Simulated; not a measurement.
What PBE and CCSD(T) cost for C3H8AlF

C3H8AlF has 13 atoms, and is taken here as neutral and with spin multiplicity 1. A run at the CCSD(T)/def2-TZVPP level (278 basis functions) finished in 3.7 min, on 4 threads of an Arm Neoverse V1.

Neighbour distances include: Al–F 1.67 Å, Al–C 1.95 Å, C–C 1.34 Å, Al–H 1.59 Å. No bond of normal length joins CH4AlF and C2H4, which come within 2.54 Å. Single points, run with an electronic-structure code. Each run used 4 threads of an Arm Neoverse V1.

Method     Basis                       Energy (hartree)  Correlation energy (hartree)  HOMO–LUMO gap (eV)  Dipole (D)  Wall time  Notes
PBE-D4     def2-TZVPP (278 functions)  −461.15844        –                             4.14                3.04        2.9 s      also forces
r²SCAN-D4  def2-TZVPP (278 functions)  −461.41833        –                             4.61                3.15        5.5 s      also forces
B3LYP-D4   def2-TZVPP (278 functions)  −461.60995        –                             5.99                3.17        5.5 s      also forces
PBE0-D4    def2-TZVPP (278 functions)  −461.20253        –                             6.41                –           3.3 s
ωB97X-V    def2-TZVPP (278 functions)  −461.45097        –                             11.05               –           9.0 s
B2PLYP     def2-TZVPP (278 functions)  −461.27612        –                             –                   –           6.5 s      9 frozen orbitals
MP2        def2-QZVPP (538 functions)  −460.71422        −0.92113                      –                   –           29 s       9 frozen orbitals
CCSD(T)    def2-TZVPP (278 functions)  −460.71152        −0.93645                      –                   –           3.7 min    9 frozen orbitals

On like hardware and at like settings, r²SCAN-D4/def2-TZVPP took about 1.9 times as long as PBE-D4/def2-TZVPP, and B3LYP-D4/def2-TZVPP about 1.9 times. No ratio to PBE-D4/def2-TZVPP is drawn for the other higher levels, since the runs differ in settings.

The CCSD(T)/def2-TZVPP run was launched with:
    dft run in.yaml --threads 4 --pin off --events-out ev --progress --plain --max-ram 10444MiB

Each time is the wall time of a single run on a host shared with other jobs, which makes it rough. The program was a development build of December 2026, and later builds may differ in speed. Unless noted, its times include a search for a lower state from other starts. The results hold for the settings shown, and need not be converged.
